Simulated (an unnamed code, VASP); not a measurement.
# How long does HSE06 take for CaZn?

The system is a crystal of composition CaZn. A run at the HSE06 level (2 atoms, 4×4×4 k mesh) took 8.9 s in the unnamed code, on 2 threads of an Arm Neoverse V2.

Cell: 2 atoms, space group Fm-3m, edges of 4.368 Å, angles of 60°, 29.47 Å³ per atom. Single points with forces and stress, computed with the unnamed code. Settings: no spin polarisation.

| Method | Basis | k mesh | Gap (eV) | Pressure (GPa) | Wall time | Hardware | Notes |
| --- | --- | --- | --- | --- | --- | --- | --- |
| PBE | PAW, 520 eV | 6×6×6 | none | −0.2 | 1.5 s | 1 thread, Arm Neoverse V2 |  |
| r²SCAN | PAW, 500 eV | 4×4×4 | none | −0.7 | 2.0 s | 2 threads, Arm Neoverse V2 | also DOS and fields on a grid |
| HSE06 | PAW, 420 eV | 4×4×4 | none | 0.5 | 8.9 s | 2 threads, Arm Neoverse V2 | also DOS |
| PBE0 | PAW, 420 eV | 4×4×4 | none | 0.3 | 9.2 s | 2 threads, Arm Neoverse V2 | also DOS |
| r²SCAN50-D4 | PAW, 500 eV | 4×4×4 | none | 0.3 | 7.5 s | 2 threads, AMD EPYC 9R45 (Zen 5) |  |

No ratio to PBE is drawn for the higher levels, since the runs differ in hardware and settings.

The cell is the same as above. Single points, run with VASP 6.6.1. Settings: no spin polarisation.

| Method | Basis | k mesh | Gap (eV) | Pressure (GPa) |
| --- | --- | --- | --- | --- |
| PBEsol | PAW (Ca_sv, Zn), 520 eV | 14×14×14 | none | −1.6 |
| r²SCAN | PAW (Ca_sv, Zn), 550 eV | 14×14×14 | none | −0.7 |
| r²SCAN50-D4 | PAW (Ca_sv, Zn), 440 eV | 4×4×4 | none | 0.0 |

The HSE06 run was launched with `dft run input.yaml --threads 2 --pin off --max-ram 5632MiB --backend cpu --events-out ev --progress --plain --runs-dir out`.

Times are wall-clock times, each measured once on a shared host, where other jobs can slow it. The unnamed code was a development build of December 2026, and later builds may differ in speed. The results hold for the settings shown, and need not be converged.
